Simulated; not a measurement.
Timings for ZnCl: PBE and r²SCAN

The system is a crystal of composition ZnCl. A relaxation of cell and atoms at the r²SCAN level (4 atoms, 12×12×6 k mesh) needed 3.9 min, on 1 thread of an Intel Xeon at 2.5 GHz (Skylake/Cascade Lake).

Starting cell: 4 atoms, space group P6_3mc, edges of 3.538, 3.538 and 8.427 Å, angles of 90°, 90° and 120°, 22.84 Å³ per atom. Relaxation of cell and atoms, computed with an electronic-structure code. Settings: plane waves to 500 eV with PAW; a 12×12×6 k mesh; no spin polarisation. r²SCAN took 3.9 min on 1 thread of an Intel Xeon at 2.5 GHz (Skylake/Cascade Lake). Result: relaxed volume 22.50 Å³/atom, no gap.

Starting cell: 4 atoms, space group P6_3mc, edges of 4.374, 4.374 and 7.050 Å, angles of 90°, 90° and 120°, 29.21 Å³ per atom. Relaxation of cell and atoms, computed with an electronic-structure code. Settings: plane waves to 420 eV with PAW; a 12×12×6 k mesh; no spin polarisation. PBE took 9.0 min on 1 thread of an Intel Xeon Platinum 8259CL (Cascade Lake). Result: relaxed volume 34.30 Å³/atom, no gap.

The r²SCAN run was launched with:
    dft run input.yaml --threads 1 --pin off --max-ram 2560MiB --backend cpu --events-out ev --progress --plain --runs-dir out

Each time is the wall time of a single run on a host shared with other jobs, which makes it rough. The program was a development build of December 2026, and later builds may differ in speed. The results hold for the settings shown, and need not be converged.
